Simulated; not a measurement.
# The cost of calculations on Si3NH6F

Si3NH6F has 11 atoms, and is taken here with a charge of +1 and with spin multiplicity 2. A run at the ωB97X-V/def2-mTZVPP level (159 basis functions) finished in 81 s, on 4 threads of an Arm Neoverse V2. Every run below took under five minutes.

Neighbour distances include: Si–Si 2.34 to 2.35 Å, Si–F 1.61 Å, Si–N 1.72 to 1.75 Å, Si–H 1.48 to 1.49 Å. Single point with forces, computed with an electronic-structure code. Settings: 6-31G (69 functions); unrestricted. HF took 1.4 s on 4 threads of an Arm Neoverse V2. Result: energy −1023.70586 hartree.

Another geometry was used too. Neighbour distances: Si–Si 2.55 to 2.71 Å, Si–F 1.65 Å, Si–N 1.61 to 2.06 Å, Si–H 1.20 to 1.45 Å. No bond of normal length joins Si3NH5F and H, which come within 1.30 Å. The geometry need not be a minimum. Single point with forces, computed with an electronic-structure code. Settings: def2-mTZVPP (159 functions); unrestricted. ωB97X-V took 81 s on 4 threads of an Arm Neoverse V2. Result: energy −1026.19507 hartree.

The ωB97X-V/def2-mTZVPP run was launched with `dft run in.yaml --threads 4 --pin off --events-out ev --progress --plain --max-ram 10444MiB`.

Each time is the wall time of a single run on a host shared with other jobs, which makes it rough. The times of the program are those of a development build of December 2026. Unless noted, its times include a search for a lower state from other starts. The results hold for the settings shown, and need not be converged.
